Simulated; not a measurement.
# AlH3O3: results and run times by method

The system is a periodic cell of composition AlH3O3. A run at the r²SCAN level (28 atoms, 5×4×4 k mesh) finished in 2.0 min, on 1 thread of an Intel Xeon Platinum 8259CL (Cascade Lake).

Cell: 28 atoms, space group P-1, edges of 5.060, 6.285 and 7.038 Å, angles of 83.4°, 80.9° and 81.4°, 7.77 Å³ per atom. Single points with forces, stress, populations and field gradients, computed with an electronic-structure code. Settings: a 5×4×4 k mesh; no spin polarisation. Hardware for each run: 1 thread of an Intel Xeon Platinum 8259CL (Cascade Lake).
- PBE (plane waves to 420 eV with PAW; also fields on a grid): 64 s; gap 5.11 eV, pressure 0.0 GPa, largest force 0.123 eV/Å
- r²SCAN (plane waves to 500 eV with PAW): 2.0 min; gap 5.77 eV, pressure −5.2 GPa, largest force 0.546 eV/Å

No cost ratio is given, since the runs differ in settings.

The r²SCAN run was launched with `dft run input.yaml --threads 1 --pin off --max-ram 2560MiB --backend cpu --events-out ev --progress --plain --runs-dir out`.

Times are wall-clock times, each measured once on a host shared with other jobs, which makes it rough. The times of the program are those of a development build of December 2026. Gaps are read on the k mesh, which can miss the band edges. The results hold for the settings shown, and need not be converged.
